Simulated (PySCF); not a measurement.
# How long does HSE06 take for C5H10OS2?

C5H10OS2 (SMILES O=S1CCCC(S)C1) has 18 atoms, and is taken here as neutral and with spin multiplicity 1. An NMR calculation at the HSE06/pcSseg-1 level (200 basis functions) took 67 s in PySCF, on 1 thread of an Intel Xeon Platinum 8375C (Ice Lake). Every run below took under five minutes.

Neighbour distances include: S–O 1.46 Å, C–S 1.85 to 1.86 Å, C–C 1.51 to 1.53 Å, S–H 1.33 Å. NMR calculations with field gradients, computed with PySCF 2.14.0 (with in-house routines). Settings: pcSseg-1 (200 functions); density fitting.

| Method | Mean C shielding (ppm) | Mean H shielding (ppm) | HOMO–LUMO gap (eV) | Wall time | Hardware | Notes |
| --- | --- | --- | --- | --- | --- | --- |
| HSE06 | 144.1 | 29.41 | 6.33 | 67 s | 1 thread, Intel Xeon Platinum 8375C (Ice Lake) |  |
| PBE0 | 145.2 | 29.41 | 7.11 | 40 s | 1 thread, Arm Neoverse V2 | also fields on a grid |

No cost ratio is given, since the runs differ in hardware and settings.

Times are wall-clock times, each measured once on a shared host, where other jobs can slow it. Results belong to these settings; their convergence is not shown here.
